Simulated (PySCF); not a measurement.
# Timings for CCuF3I: TPSS, PBE0 and more

CCuF3I has 6 atoms, and is taken here with a charge of +1 and with spin multiplicity 1. A run at the PBE0-D3(BJ)/def2-TZVP level (219 basis functions) took 19 s in PySCF, on 1 thread of an Arm Neoverse V1.

Neighbour distances: C–I 2.11 Å, Cu–F 2.20 to 2.23 Å, C–F 1.29 to 1.38 Å. Single points, run with PySCF 2.14.0 (with in-house routines). Settings: def2-TZVP (219 functions); density fitting; core potential. Hardware for each run: 1 thread of an Arm Neoverse V1.

| Method | Energy (hartree) | HOMO–LUMO gap (eV) | Wall time |
| --- | --- | --- | --- |
| TPSS-D3(BJ) | −2275.66759 | 1.97 | 52 s |
| BHandHLYP | −2275.48939 | 5.91 | 14 s |
| LC-ωPBE | −2275.35782 | 9.07 | 39 s |
| PBE0-D3(BJ) | −2275.17003 | 3.95 | 19 s |

No ratio to TPSS-D3(BJ) is drawn for BHandHLYP, LC-ωPBE or PBE0-D3(BJ), since the runs differ in settings.

Times are wall-clock times, each measured once on a shared host, where other jobs can slow it. The results hold for the settings shown, and need not be converged.
